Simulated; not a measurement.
# Timings for CsCdN3O6: PBE and r²SCAN

The system is a periodic cell of composition CsCdN3O6. A run at the r²SCAN level (11 atoms, 4×4×4 k mesh) needed 41 s, on 1 thread of an Arm Neoverse V2. Every run below took under ten minutes.

Starting cell: 11 atoms, space group P1, edges of 5.512 Å, angles of 90.3°, 15.22 Å³ per atom. Relaxation of cell and atoms, run with an electronic-structure code. Settings: plane waves to 420 eV with PAW; a 6×6×6 k mesh; no spin polarisation. PBE-D3(BJ) took 7.7 min on 2 threads of an Intel Xeon 6975P-C (Granite Rapids). Result: relaxed volume 15.23 Å³/atom, gap 2.40 eV.

Another cell: 11 atoms, space group R3, edges of 5.457 Å, angles of 90.2°, 14.77 Å³ per atom. Single point with forces, stress, populations, fields on a grid and field gradients, run with an electronic-structure code. Settings: plane waves to 500 eV with PAW; a 4×4×4 k mesh; no spin polarisation. r²SCAN took 41 s on 1 thread of an Arm Neoverse V2. Result: gap 2.76 eV, pressure −1.4 GPa, largest force 0.547 eV/Å.

The forces show that the atoms are well away from equilibrium.

The r²SCAN run was launched with `dft run input.yaml --threads 1 --pin off --max-ram 2560MiB --backend cpu --events-out ev --progress --plain --runs-dir out`.

Each time is the wall time of a single run on a host shared with other jobs, which makes it rough. The times of the program are those of a development build of December 2026. Gaps are read on the k mesh, which can miss the band edges. Results belong to these settings; their convergence is not shown here.
